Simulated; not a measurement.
# C4H6F8O3Ru: results and run times by method

C4H6F8O3Ru (SMILES [OH2]->[Ru]1(<-[OH2])(<-[OH2])(=[C](F)C(F)(F)F)[C](F)(F)[C]1(F)F) has 22 atoms, and is taken here as neutral and with spin multiplicity 1. A run at the PBE0-D4/def2-TZVP level (541 basis functions) took 9.3 s, on 8 threads of an Intel Xeon 6975P-C (Granite Rapids).

Neighbour distances include: Ru–O 2.27 to 2.42 Å, Ru–C 1.86 to 2.01 Å, C–F 1.33 to 1.38 Å, C–C 1.45 to 1.51 Å. Single points, computed with an electronic-structure code. Each one ran with 8 threads of an Intel Xeon 6975P-C (Granite Rapids).
- r²SCAN-D4 (def2-SVP, 271 functions; no search from other starts; core potential): 2.3 s; energy −1273.97817 hartree, HOMO–LUMO gap 1.90 eV
- HF (STO-3G, 108 functions): 2.3 s; energy −5556.57384 hartree

No cost ratio is given, since the runs differ in settings.

Another geometry was used too. Neighbour distances include: Ru–O 2.31 to 2.43 Å, Ru–C 1.82 to 1.99 Å, C–F 1.34 to 1.42 Å, C–C 1.47 to 1.54 Å. Single point, computed with an electronic-structure code. Settings: def2-TZVP (541 functions); core potential. PBE0-D4 took 9.3 s on 8 threads of an Intel Xeon 6975P-C (Granite Rapids). Result: energy −1274.71625 hartree.

The PBE0-D4/def2-TZVP run was launched with `dft run input.yaml --threads 8 --pin off --max-ram 27840MiB --events-out events.jsonl --progress --plain --runs-dir runs`.

Times are wall-clock times, each measured once on a host shared with other jobs, which makes it rough. The times of the program are those of a development build of December 2026. Unless noted, its times include a search for a lower state from other starts. Results belong to these settings; their convergence is not shown here.
